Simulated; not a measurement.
# C12H24: results and run times by method

C12H24 has 36 atoms, and is taken here with a charge of +1 and with spin multiplicity 2. A run at the PBE0-D4/def2-SVP level (288 basis functions) took 63 s, on 4 threads of an Intel Xeon at 2.5 GHz.

Neighbour distances: C–C 1.34 to 1.54 Å, C–H 1.09 to 1.11 Å. Single points, computed with an electronic-structure code. Settings: def2-SVP (288 functions); unrestricted; no search from other starts. Each run used 4 threads of an Intel Xeon at 2.5 GHz.
- PBE-D4 (started from an earlier run): 23 s; energy −470.41260 hartree
- BHLYP-D4 (started from an earlier run): 74 s; energy −470.75644 hartree
- PBE0-D4: 63 s; energy −470.48973 hartree

No ratio to PBE-D4 is drawn for BHLYP-D4 or PBE0-D4, because of different settings or a start from an earlier run.

The starting geometry is the same as above. Geometry optimisation, computed with an electronic-structure code. Settings: def2-SVP (288 functions); unrestricted; no search from other starts. r²SCAN-D4 took 8.5 min on 4 threads of an Intel Xeon at 2.5 GHz. Result: energy −470.76171 hartree.

The PBE0-D4 run was launched with `dft run in.yaml --threads 4 --pin off --events-out ev --progress --plain --max-ram 6963MiB`.

Each time is the wall time of a single run on a shared host, where other jobs can slow it. The program was a development build of December 2026, and later builds may differ in speed. The results hold for the settings shown, and need not be converged.
